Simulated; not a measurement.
# What PBE and CCSD(T) cost for CH4BrClO2Si

CH4BrClO2Si (SMILES CO[Si](O)(Cl)Br) has 10 atoms, and is taken here as neutral and with spin multiplicity 1. A run at the CCSD(T)/def2-TZVPP level (281 basis functions) finished in 9.5 s, on one NVIDIA H100 GPU and 2 threads of an AMD EPYC 7R13 (Zen 3).

Neighbour distances include: Si–Br 2.21 Å, Si–Cl 2.03 Å, Si–O 1.61 to 1.62 Å, C–O 1.41 Å. Single points, run with an electronic-structure code. Each run used one NVIDIA H100 GPU and 2 threads of an AMD EPYC 7R13 (Zen 3).

| Method | Basis | Energy (hartree) | Correlation energy (hartree) | HOMO–LUMO gap (eV) | Dipole (D) | Wall time | Notes |
| --- | --- | --- | --- | --- | --- | --- | --- |
| PBE-D4 | def2-TZVPP (281 functions) | −3514.19044 | – | 6.39 | 1.93 | 5.5 s | also forces |
| r²SCAN-D4 | def2-TZVPP (281 functions) | −3514.95916 | – | 7.22 | 2.01 | 7.0 s | also forces |
| PBE0-D4 | def2-TZVPP (281 functions) | −3514.35129 | – | 8.80 | – | 9.0 s |  |
| ωB97M-V | def2-TZVPP (281 functions) | −3514.87841 | – | 12.79 | 2.00 | 7.5 s | also forces |
| ωB97X-V | def2-TZVPP (281 functions) | −3514.71017 | – | 13.30 | – | 8.5 s |  |
| B2PLYP | def2-TZVPP (281 functions) | −3514.35823 | – | – | – | 4.3 s | 22 frozen orbitals |
| MP2 | def2-QZVPP (520 functions) | −3512.79456 | −1.62223 | – | – | 7.5 s | 22 frozen orbitals |
| CCSD(T) | def2-TZVPP (281 functions) | −3512.39891 | −1.30742 | – | – | 9.5 s | 22 frozen orbitals |

No ratio to PBE-D4/def2-TZVPP is drawn for the higher levels, because of different settings or a GPU on a shared host.

The CCSD(T)/def2-TZVPP run was launched with `dft run in.yaml --threads 2 --pin off --events-out ev --progress --plain --max-ram 32768MiB --backend cuda --devices 0, --max-vram 18GiB`.

Each time is the wall time of a single run on a shared host, where other jobs can slow it. Other jobs may have used the GPU too. The program was a development build of December 2026, and later builds may differ in speed. Unless noted, its times include a search for a lower state from other starts. Results belong to these settings; their convergence is not shown here.
